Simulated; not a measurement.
# CH8AlNOSi: results and run times by method

CH8AlNOSi has 13 atoms, and is taken here as neutral and with spin multiplicity 1. A run at the CCSD(T)/def2-TZVPP level (289 basis functions) took 2.0 min, on 4 threads of an Intel Xeon Platinum 8488C (Sapphire Rapids). Every run below took under five minutes.

Neighbour distances include: Al–Si 2.45 Å, Al–O 1.71 Å, Al–N 2.01 Å, Al–C 1.94 Å. Single points, run with an electronic-structure code. Each one ran with 4 threads of an Intel Xeon Platinum 8488C (Sapphire Rapids).

| Method | Basis | Energy (hartree) | Correlation energy (hartree) | HOMO–LUMO gap (eV) | Dipole (D) | Wall time | Notes |
| --- | --- | --- | --- | --- | --- | --- | --- |
| PBE-D4 | def2-TZVPP (289 functions) | −704.47503 | – | 4.75 | 3.10 | 2.1 s | also forces |
| r²SCAN-D4 | def2-TZVPP (289 functions) | −704.81888 | – | 5.30 | 3.08 | 3.5 s | also forces |
| B3LYP-D4 | def2-TZVPP (289 functions) | −705.03015 | – | 6.32 | 2.99 | 4.2 s | also forces |
| PBE0-D4 | def2-TZVPP (289 functions) | −704.53862 | – | 6.74 | – | 2.7 s |  |
| ωB97X-V | def2-TZVPP (289 functions) | −704.82377 | – | 10.97 | – | 6.5 s |  |
| B2PLYP | def2-TZVPP (289 functions) | −704.59220 | – | – | – | 4.7 s | 13 frozen orbitals |
| MP2 | def2-QZVPP (551 functions) | −703.75982 | −0.90166 | – | – | 20 s | 13 frozen orbitals |
| CCSD(T) | def2-TZVPP (289 functions) | −703.75777 | −0.92400 | – | – | 2.0 min | 13 frozen orbitals |

At the same numerical settings on the same kind of machine, r²SCAN-D4/def2-TZVPP took about 1.6 times as long as PBE-D4/def2-TZVPP, and B3LYP-D4/def2-TZVPP about 1.9 times. No ratio to PBE-D4/def2-TZVPP is drawn for the other higher levels, since the runs differ in settings.

The CCSD(T)/def2-TZVPP run was launched with `dft run in.yaml --threads 4 --pin off --events-out ev --progress --plain --max-ram 10444MiB`.

Each time is the wall time of a single run on a host shared with other jobs, which makes it rough. The times of the program are those of a development build of December 2026. Unless noted, its times include a search for a lower state from other starts. Results belong to these settings; their convergence is not shown here.
